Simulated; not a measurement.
# The cost of calculations on CH3ClSn

CH3ClSn (SMILES [CH2]=[SnH][Cl]) has 6 atoms, and is taken here as neutral and with spin multiplicity 1. A run at the r²SCAN-D4/def2-SVP level (73 basis functions) needed 1.6 s, on 2 threads of an Intel Xeon at 2.5 GHz (Skylake/Cascade Lake). Every run below took under ten seconds.

Neighbour distances: Sn–Cl 2.33 Å, Sn–C 2.12 Å, Sn–H 1.91 Å, C–H 1.10 to 1.11 Å. Single points, computed with an electronic-structure code. Each one ran with 2 threads of an Intel Xeon at 2.5 GHz (Skylake/Cascade Lake).
- r²SCAN-D4 (def2-SVP, 73 functions; no search from other starts; core potential): 1.6 s; energy −714.18767 hartree
- HF (STO-3G, 44 functions): 0.89 s; energy −6456.92045 hartree

No ratio is drawn from the two times, since the runs differ in settings.

The r²SCAN-D4/def2-SVP run was launched with `dft run input.yaml --threads 2 --pin off --max-ram 4350MiB --events-out events.jsonl --progress --plain --runs-dir runs`.

Each time is the wall time of a single run on a host shared with other jobs, which makes it rough. The times of the program are those of a development build of December 2026. Unless noted, its times include a search for a lower state from other starts. The results hold for the settings shown, and need not be converged.
